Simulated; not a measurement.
# What ωB97X and PBE0 cost for NbN2H3F2

NbN2H3F2 has 8 atoms, and is taken here with a charge of +1 and with spin multiplicity 2. A run at the PBE0/def2-TZVPD level (221 basis functions) finished in 32 s, on 2 threads of an Arm Neoverse V1. Every run below took under five minutes.

Neighbour distances: Nb–F 1.88 Å, Nb–N 1.74 to 1.95 Å, N–H 1.01 Å. Single point, computed with an electronic-structure code. Settings: def2-TZVPP (222 functions); restricted open-shell; core potential. ωB97X took 2.5 min on 4 threads of an Arm Neoverse V2. Result: energy −367.86359 hartree.

Another geometry was used too. Neighbour distances: Nb–F 1.88 Å, Nb–N 1.74 to 1.95 Å, N–H 1.01 to 1.02 Å. Single point, run with an electronic-structure code. Settings: def2-TZVPD (221 functions); unrestricted; core potential. PBE0 took 32 s on 2 threads of an Arm Neoverse V1. Result: energy −367.61818 hartree.

The PBE0/def2-TZVPD run was launched with `dft run input.yaml --threads 2 --pin off --max-ram 5220MiB --events-out events.jsonl --progress --plain --runs-dir runs`.

Each time is the wall time of a single run on a shared host, where other jobs can slow it. The program was a development build of December 2026, and later builds may differ in speed. Unless noted, its times include a search for a lower state from other starts. The results hold for the settings shown, and need not be converged.
